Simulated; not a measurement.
# The cost of calculations on CH7AsSi

CH7AsSi has 10 atoms, and is taken here as neutral and with spin multiplicity 1. A run at the r²SCAN-D4/def2-SVP level (99 basis functions) took 1.9 s, on 2 threads of an Arm Neoverse V1.

Neighbour distances include: Si–As 2.35 Å, C–As 1.97 Å, As–H 1.51 Å, Si–H 1.51 Å. No bond of normal length joins CH5AsSi, H and H, which come within 0.80 Å. Single points, run with an electronic-structure code. Each run used 2 threads of an Arm Neoverse V1.

| Method | Basis | Energy (hartree) | Wall time | Notes |
| --- | --- | --- | --- | --- |
| r²SCAN-D4 | def2-SVP (99 functions) | −2567.12362 | 1.9 s | no search from other starts |
| HF | STO-3G (39 functions) | −2536.26036 | 0.18 s |  |

No ratio is drawn from the two times, since the runs differ in settings.

The r²SCAN-D4/def2-SVP run was launched with `dft run input.yaml --threads 2 --pin off --max-ram 4350MiB --events-out events.jsonl --progress --plain --runs-dir runs`.

Times are wall-clock times, each measured once on a shared host, where other jobs can slow it. The program was a development build of December 2026, and later builds may differ in speed. Unless noted, its times include a search for a lower state from other starts. The results hold for the settings shown, and need not be converged.
